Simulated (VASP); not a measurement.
# Timings for NbO: PBE, r²SCAN and more

The system is a crystal of composition NbO. A run at the r²SCAN level (2 atoms, 8×8×8 k mesh) finished in 19 s in VASP, with 1 MPI rank on an Intel Xeon Platinum 8559C (Emerald Rapids). Every run below took under a minute.

Cell: 2 atoms, space group Fm-3m, edges of 3.190 Å, angles of 60°, 11.47 Å³ per atom. Single points, computed with VASP 6.6.1. Settings: plane waves to 520 eV with PAW (Nb_sv, O); no spin polarisation.

| Method | k mesh | Gap (eV) | Pressure (GPa) | Wall time | Hardware |
| --- | --- | --- | --- | --- | --- |
| PBE | 8×8×8 | none | −5.8 | 7.7 s | 1 MPI rank, Intel Xeon Platinum 8375C (Ice Lake) |
| PBEsol | 18×18×18 | none | −14.5 | 28 s | 1 MPI rank, Intel Xeon Platinum 8375C (Ice Lake) |
| r²SCAN | 8×8×8 | none | −9.4 | 19 s | 1 MPI rank, Intel Xeon Platinum 8559C (Emerald Rapids) |

No ratio to PBE is drawn for r²SCAN, since the runs differ in hardware. The time of r²SCAN includes a first step with PBE, which took 4.0 s.

Each step of the r²SCAN run was launched with `mpirun -np 1 vasp_std > vasp.out`.

Times are wall-clock times, each measured once on a host shared with other jobs, which makes it rough. The results hold for the settings shown, and need not be converged.
